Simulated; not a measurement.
# Timings for C3H9PSSi2: MP2 and CCSD(T)

C3H9PSSi2 has 16 atoms, and is taken here as neutral and with spin multiplicity 3, which need not be its ground state. A run at the CCSD(T)/def2-SVP level (159 basis functions) took 2.6 min, on 4 threads of an Arm Neoverse V1.

Neighbour distances include: Si–S 2.16 to 2.19 Å, Si–P 2.26 Å, Si–Si 2.73 Å, Si–C 1.86 to 1.89 Å. Single points, run with an electronic-structure code. Settings: unrestricted. Hardware for each run: 4 threads of an Arm Neoverse V1.

| Method | Basis | Energy (hartree) | Correlation energy (hartree) | Wall time | Notes |
| --- | --- | --- | --- | --- | --- |
| MP2 | def2-TZVPP (387 functions) | −1436.07973 | −1.01942 | 28 s | 23 frozen orbitals |
| CCSD(T) | def2-SVP (159 functions) | −1435.39451 | −0.92852 | 2.6 min | 23 frozen orbitals |

No ratio is drawn from the two times, since the runs differ in settings.

The CCSD(T)/def2-SVP run was launched with `dft run input.yaml --threads 4 --pin off --max-ram 7830MiB --events-out events.jsonl --progress --plain --runs-dir runs`.

Times are wall-clock times, each measured once on a shared host, where other jobs can slow it. The program was a development build of December 2026, and later builds may differ in speed. Unless noted, its times include a search for a lower state from other starts. Results belong to these settings; their convergence is not shown here.
